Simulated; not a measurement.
# How long does HSE06 take for Si49C47?

The system is a supercell of composition Si49C47. A run at the HSE06 level (96 atoms, 1×1×1 shifted k mesh) finished in 12 s, on one NVIDIA H100 GPU and 4 threads of an AMD EPYC 7R13 (Zen 3), building on an earlier run.

Cell: 96 atoms, edges of 10.718, 10.718 and 10.129 Å, angles of 90°, 90° and 120°, 10.50 Å³ per atom. Single points with forces, computed with an electronic-structure code. Settings: no spin polarisation. Each one ran with one NVIDIA H100 GPU and 4 threads of an AMD EPYC 7R13 (Zen 3).
- PBE (plane waves to 420 eV with PAW; 2×2×2 shifted mesh; started from an earlier run; also populations and analysis of states): 4.5 s; gap 2.31 eV, largest force 0.038 eV/Å
- r²SCAN (plane waves to 500 eV with PAW; 1×1×1 shifted mesh): 5.4 s; gap 2.89 eV, largest force 0.150 eV/Å
- HSE06 (plane waves to 420 eV with PAW; 1×1×1 shifted mesh; started from an earlier run; also populations and analysis of states): 12 s; gap 3.44 eV, largest force 0.059 eV/Å

No ratio to PBE is drawn for r²SCAN or HSE06, since the runs differ in settings.

Each time is the wall time of a single run on a host shared with other jobs, which makes it rough. Other jobs may have used the GPU too. The program was a development build of December 2026, and later builds may differ in speed. Gaps lie between the cell's highest filled and lowest empty level on the k mesh. Results belong to these settings; their convergence is not shown here.
